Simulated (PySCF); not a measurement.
# C6H7FN: results and run times by method

C6H7FN (SMILES [NH2+]=C1C=C(F)C=CC1) has 15 atoms, and is taken here with a charge of +1 and with spin multiplicity 1. A run at the ωB97X-D3(BJ)/def2-TZVP level (290 basis functions) needed 23 s in PySCF, on 1 thread of an Intel Xeon 6975P-C (Granite Rapids). Every run below took under a minute.

Neighbour distances include: C–F 1.30 Å, C–N 1.32 Å, C–C 1.35 to 1.49 Å, N–H 1.01 to 1.02 Å. Single points, computed with PySCF 2.14.0 (with in-house routines). Settings: density fitting. Hardware for each run: 1 thread of an Intel Xeon 6975P-C (Granite Rapids).

| Method | Basis | Energy (hartree) | HOMO–LUMO gap (eV) | Wall time | Notes |
| --- | --- | --- | --- | --- | --- |
| r²SCAN-D3(BJ) | ma-def2-SVP (179 functions) | −386.75297 | 3.19 | 14 s | continuum solvent, cyclohexane |
| ωB97X-D3(BJ) | def2-TZVP (290 functions) | −387.54380 | 8.95 | 23 s | continuum solvent, chloroform |

No ratio is drawn from the two times, since the runs differ in settings.

Times are wall-clock times, each measured once on a shared host, where other jobs can slow it. The results hold for the settings shown, and need not be converged.
